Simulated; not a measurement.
The cost of calculations on C6H7BO

C6H7BO (SMILES OB1C=CC=CC=C1) has 15 atoms, and is taken here as neutral and with spin multiplicity 3, which need not be its ground state. A run at the CCSD(T)/def2-SVP level (147 basis functions) finished in 3.1 min, on 4 threads of an Arm Neoverse V1. Every run below took under five minutes.

Neighbour distances include: B–O 1.36 Å, C–C 1.37 to 1.48 Å, B–C 1.56 Å, O–H 0.96 Å. Single points, computed with an electronic-structure code. Settings: unrestricted. Hardware for each run: 4 threads of an Arm Neoverse V1.

Method   Basis                       Energy (hartree)  Correlation energy (hartree)  Wall time  Notes
MP2      def2-TZVPP (346 functions)  −332.14912        −1.20073                      19 s       8 frozen orbitals
CCSD(T)  def2-SVP (147 functions)    −331.67635        −1.09577                      3.1 min    8 frozen orbitals

No ratio is drawn from the two times, since the runs differ in settings. ⟨S²⟩ of the unrestricted determinant reaches 2.33, against 2.00 for a pure spin state.

The CCSD(T)/def2-SVP run was launched with:
    dft run input.yaml --threads 4 --pin off --max-ram 7830MiB --events-out events.jsonl --progress --plain --runs-dir runs

Times are wall-clock times, each measured once on a host shared with other jobs, which makes it rough. The program was a development build of December 2026, and later builds may differ in speed. Unless noted, its times include a search for a lower state from other starts. Results belong to these settings; their convergence is not shown here.
